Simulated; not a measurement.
# Timings for CH3AlLi: PBE, CCSD(T) and more

CH3AlLi has 6 atoms, and is taken here as neutral and with spin multiplicity 2. A run at the CCSD(T)/def2-TZVPP level (134 basis functions) took 23 s, on 2 threads of an Arm Neoverse V2. Every run below took under a minute.

Neighbour distances include: Al–C 1.88 Å, Li–Al 2.53 Å, Li–C 1.97 Å, Al–H 1.59 to 1.66 Å. Single points, run with an electronic-structure code. Settings: def2-TZVPP (134 functions); unrestricted. Each one ran with 2 threads of an Arm Neoverse V2.
- PBE-D4: 2.9 s; energy −289.56892 hartree
- r²SCAN-D4: 7.5 s; energy −289.73179 hartree
- B3LYP-D4: 3.5 s; energy −289.82990 hartree
- PBE0-D4: 3.8 s; energy −289.60217 hartree
- ωB97M-V: 20 s; energy −289.73427 hartree
- CCSD(T) (6 frozen orbitals): 23 s; energy −289.24113 hartree, correlation energy −0.31844 hartree

No ratio to PBE-D4 is drawn for the higher levels, because of different settings or searches for a lower state.

The CCSD(T) run was launched with `dft run in.yaml --threads 2 --pin off --events-out ev --progress --plain --max-ram 4352MiB`.

Each time is the wall time of a single run on a shared host, where other jobs can slow it. The program was a development build of December 2026, and later builds may differ in speed. Unless noted, its times include a search for a lower state from other starts. The results hold for the settings shown, and need not be converged.
